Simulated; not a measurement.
Mg4H6 at 6 levels of theory: results, times and hardware

Mg4H6 has 10 atoms, and is taken here as neutral and with spin multiplicity 1. A run at the CCSD(T)/def2-TZVP level (164 basis functions) needed 86 s, on 4 threads of an Arm Neoverse V1, building on an earlier run. Every run below took under five minutes.

Neighbour distances: Mg–Mg 2.87 to 3.38 Å, Mg–H 1.71 to 2.14 Å. Single points, computed with an electronic-structure code. Settings: def2-TZVP (164 functions); no search from other starts; started from an earlier run. Each one ran with 4 threads of an Arm Neoverse V1.

Method      Energy (hartree)  Correlation energy (hartree)  HOMO–LUMO gap (eV)  Dipole (D)  Wall time  Notes
PBE-D4      −803.36792        –                             2.11                4.83        1.9 s      also forces
r²SCAN-D4   −803.76454        –                             2.30                –           3.7 s
PBE0-D4     −803.45075        –                             3.40                –           2.2 s
r²SCANh-D4  −803.75602        –                             2.79                –           4.3 s
ωB97M-V     −803.80151        –                             6.53                –           8.5 s
CCSD(T)     −802.80284        −0.92542                      –                   –           86 s       4 frozen orbitals

No ratio to PBE-D4 is drawn for the higher levels, since the runs differ in settings.

The CCSD(T) run was launched with:
    dft run in.yaml --threads 4 --pin off --events-out ev --progress --plain --max-ram 3916MiB

Each time is the wall time of a single run on a shared host, where other jobs can slow it. The times of the program are those of a development build of December 2026. Results belong to these settings; their convergence is not shown here.
